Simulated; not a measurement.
# C5H11Cl at 8 levels of theory: results, times and hardware

C5H11Cl has 17 atoms, and is taken here with a charge of +1 and with spin multiplicity 2. A run at the CCSD(T)/def2-TZVPP level (351 basis functions) took 2.8 min, on one NVIDIA H100 GPU and 2 threads of an AMD EPYC 7R13 (Zen 3).

Neighbour distances: C–Cl 1.79 Å, C–C 1.51 to 1.53 Å, C–H 1.09 to 1.10 Å. Single points, computed with an electronic-structure code. Settings: unrestricted. Each run used one NVIDIA H100 GPU and 2 threads of an AMD EPYC 7R13 (Zen 3).

| Method | Basis | Energy (hartree) | Correlation energy (hartree) | Wall time | Notes |
| --- | --- | --- | --- | --- | --- |
| PBE-D4 | def2-TZVPP (351 functions) | −656.62965 | – | 28 s |  |
| r²SCAN-D4 | def2-TZVPP (351 functions) | −656.93044 | – | 33 s |  |
| B3LYP-D4 | def2-TZVPP (351 functions) | −657.11891 | – | 24 s |  |
| PBE0-D4 | def2-TZVPP (351 functions) | −656.68679 | – | 25 s |  |
| ωB97M-V | def2-TZVPP (351 functions) | −656.91951 | – | 41 s |  |
| B2PLYP | def2-TZVPP (351 functions) | −656.73923 | – | 47 s | 10 frozen orbitals |
| MP2 | def2-QZVPP (685 functions) | −656.09911 | −1.10112 | 93 s | 10 frozen orbitals |
| CCSD(T) | def2-TZVPP (351 functions) | −656.13211 | −1.15631 | 2.8 min | 10 frozen orbitals |

No ratio to PBE-D4/def2-TZVPP is drawn for the higher levels, because of different settings or searches for a lower state. A busy host probably lengthened the run of CCSD(T)/def2-TZVPP.

The CCSD(T)/def2-TZVPP run was launched with `dft run in.yaml --threads 2 --pin off --events-out ev --progress --plain --max-ram 32768MiB --backend cuda --devices 0, --max-vram 18GiB`.

Each time is the wall time of a single run on a shared host, where other jobs can slow it. Other jobs may have used the GPU too. The program was a development build of December 2026, and later builds may differ in speed. Unless noted, its times include a search for a lower state from other starts. The results hold for the settings shown, and need not be converged.
